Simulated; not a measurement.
# ZnGa2S4 at 4 levels of theory: results, times and hardware

The system is a crystal of composition ZnGa2S4. A run at the HSE06 level (7 atoms, 4×4×4 k mesh) took 2.3 min, on 4 threads of an Arm Neoverse V1.

Cell: 7 atoms, space group I-4, edges of 6.412 Å, angles of 131.1°, 131.1° and 71.7°, 20.95 Å³ per atom. Single points with forces, stress and bands on a path, run with an electronic-structure code. Settings: no spin polarisation. Each run used 4 threads of an Arm Neoverse V1.

| Method | Basis | k mesh | Gap (eV) | Pressure (GPa) | Largest force (eV/Å) | Wall time |
| --- | --- | --- | --- | --- | --- | --- |
| PBE | PAW, 420 eV | 8×8×8 | 2.40 | 2.4 | 0.214 | 18 s |
| r²SCAN | PAW, 500 eV | 8×8×8 | 2.93 | 0.0 | 0.000 | 26 s |
| HSE06 | PAW, 420 eV | 4×4×4 | 3.55 | 0.7 | 0.079 | 2.3 min |
| PBE0 | PAW, 420 eV | 4×4×4 | 4.22 | 0.5 | 0.081 | 2.3 min |

No ratio to PBE is drawn for r²SCAN, HSE06 or PBE0, since the runs differ in settings.

Starting cell: 7 atoms, space group I-4, edges of 6.482 Å, angles of 131.1°, 131.1° and 71.7°, 21.64 Å³ per atom. Relaxation of cell and atoms, run with an electronic-structure code. Settings: plane waves to 500 eV with PAW; a 6×6×6 k mesh; no spin polarisation. r²SCAN took 49 s on 4 threads of an Arm Neoverse V1. Result: relaxed volume 20.95 Å³/atom, gap 2.93 eV.

The HSE06 run was launched with `dft run input.yaml --threads 4 --pin off --max-ram 5529MiB --backend cpu --events-out ev --progress --plain --runs-dir out`.

Each time is the wall time of a single run on a shared host, where other jobs can slow it. The times of the program are those of a development build of December 2026. Gaps are read on the k mesh, which can miss the band edges. The results hold for the settings shown, and need not be converged.
